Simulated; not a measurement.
# The cost of calculations on C4H8FGa

C4H8FGa (SMILES C=C[CH](F)[GaH][CH3]) has 14 atoms, and is taken here as neutral and with spin multiplicity 1. A run at the CCSD(T)/def2-SVP level (142 basis functions) took 17 s, on 2 threads of an Intel Xeon 6975P-C (Granite Rapids). Every run below took under a minute.

Neighbour distances include: Ga–C 1.96 to 2.01 Å, C–F 1.38 Å, C–C 1.34 to 1.48 Å, Ga–H 1.57 Å. Single points, computed with an electronic-structure code. Each one ran with 2 threads of an Intel Xeon 6975P-C (Granite Rapids).

| Method | Basis | Energy (hartree) | Correlation energy (hartree) | Wall time | Notes |
| --- | --- | --- | --- | --- | --- |
| MP2 | def2-TZVPP (315 functions) | −2180.02467 | −1.15262 | 8.1 s | 14 frozen orbitals |
| CCSD(T) | def2-SVP (142 functions) | −2179.35303 | −1.02698 | 17 s | 14 frozen orbitals |

No cost ratio is given, since the runs differ in settings.

The CCSD(T)/def2-SVP run was launched with `dft run input.yaml --threads 2 --pin off --max-ram 5220MiB --events-out events.jsonl --progress --plain --runs-dir runs`.

Times are wall-clock times, each measured once on a shared host, where other jobs can slow it. The times of the program are those of a development build of December 2026. Unless noted, its times include a search for a lower state from other starts. Results belong to these settings; their convergence is not shown here.
